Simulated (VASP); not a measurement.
Al: results and run times by method

The system is a periodic cell of composition Al. A run at the r²SCAN level (27 atoms, 5×5×5 k mesh) needed 14 min in VASP, with 1 MPI rank on an Intel Xeon.

Cell: 27 atoms, space group Fm-3m, edges of 8.591 Å, angles of 60°, 16.60 Å³ per atom. Single points, run with VASP 6.6.1. Settings: no spin polarisation.

Method  Basis             k mesh  Gap (eV)  Pressure (GPa)  Wall time  Hardware                           Notes
PBE     PAW (Al), 520 eV  4×4×4   none      −0.4            3.0 min    1 MPI rank, AMD EPYC 9R45 (Zen 5)  also fields on a grid
PBEsol  PAW (Al), 400 eV  5×5×5   none      −2.0            3.1 min    1 MPI rank, Intel Xeon             also field gradients
r²SCAN  PAW (Al), 440 eV  5×5×5   none      −3.8            14 min     1 MPI rank, Intel Xeon             also field gradients

No ratio to PBE is drawn for r²SCAN, since the runs differ in hardware and settings. The time of r²SCAN includes a first step with PBE, which took 3.1 min. A busy host probably lengthened the run of PBE.

Each step of the r²SCAN run was launched with:
    mpirun -np 1 vasp_std > vasp.out

Each time is the wall time of a single run on a shared host, where other jobs can slow it. Results belong to these settings; their convergence is not shown here.
